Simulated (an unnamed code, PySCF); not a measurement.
SiHS: results and run times by method

SiHS has 3 atoms, and is taken here with a charge of +1 and with spin multiplicity 1.

Neighbour distances at the start: Si–S 1.95 Å, Si–H 1.45 Å. Geometry optimisation, run with the unnamed code. Settings: def2-SVP (41 functions); unrestricted. r²SCAN took 6.2 s on 1 thread of an Intel Xeon Platinum 8488C (Sapphire Rapids). Result: energy −687.67209 hartree.

Neighbour distances: Si–S 1.95 Å, Si–H 1.45 Å. Single point, run with PySCF 2.14.0 (with in-house routines). Settings: def2-TZVP (80 functions); density fitting; M06-2X. Result: energy −687.91891 hartree, HOMO–LUMO gap 7.51 eV.

Neighbour distances at the start: Si–S 1.91 Å, Si–H 1.50 Å. Geometry optimisation, run with the unnamed code. Settings: def2-TZVP. MP2 took 14 s on 1 thread of an Intel Xeon Platinum 8259CL (Cascade Lake). Result: energy −687.00172 hartree, correlation energy −0.25570 hartree.

The MP2/def2-TZVP run was launched with:
    dft run input.yaml --threads 1 --pin off --max-ram 2560MiB --backend cpu --events-out ev --progress --plain --runs-dir out

Each time is the wall time of a single run on a shared host, where other jobs can slow it. The times of the unnamed code are those of a development build of December 2026. Unless noted, its times include a search for a lower state from other starts. The results hold for the settings shown, and need not be converged.
